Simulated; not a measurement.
# How long does PBE0 take for Cu2N4H8?

Cu2N4H8 has 14 atoms, and is taken here with a charge of +1 and with spin multiplicity 4, which need not be its ground state. A run at the PBE0-D4/def2-TZVP level (262 basis functions) finished in 67 s, on 4 threads of an Intel Xeon at 2.8 GHz. Every run below took under five minutes.

Neighbour distances: Cu–Cu 2.95 Å, Cu–N 1.82 to 2.00 Å, N–H 1.03 Å. Single points, computed with an electronic-structure code. Settings: def2-TZVP (262 functions); unrestricted; no search from other starts. Each run used 4 threads of an Intel Xeon at 2.8 GHz.

| Method | Energy (hartree) | Wall time | Notes |
| --- | --- | --- | --- |
| PBE-D4 | −3504.01316 | 6.0 s | started from an earlier run |
| r²SCAN-D4 | −3504.61308 | 12 s | started from an earlier run |
| PBE0-D4 | −3503.97521 | 67 s |  |

No ratio to PBE-D4 is drawn for r²SCAN-D4 or PBE0-D4, because of different settings or a start from an earlier run.

The PBE0-D4 run was launched with `dft run in.yaml --threads 4 --pin off --events-out ev --progress --plain --max-ram 4787MiB`.

Each time is the wall time of a single run on a shared host, where other jobs can slow it. The program was a development build of December 2026, and later builds may differ in speed. The results hold for the settings shown, and need not be converged.
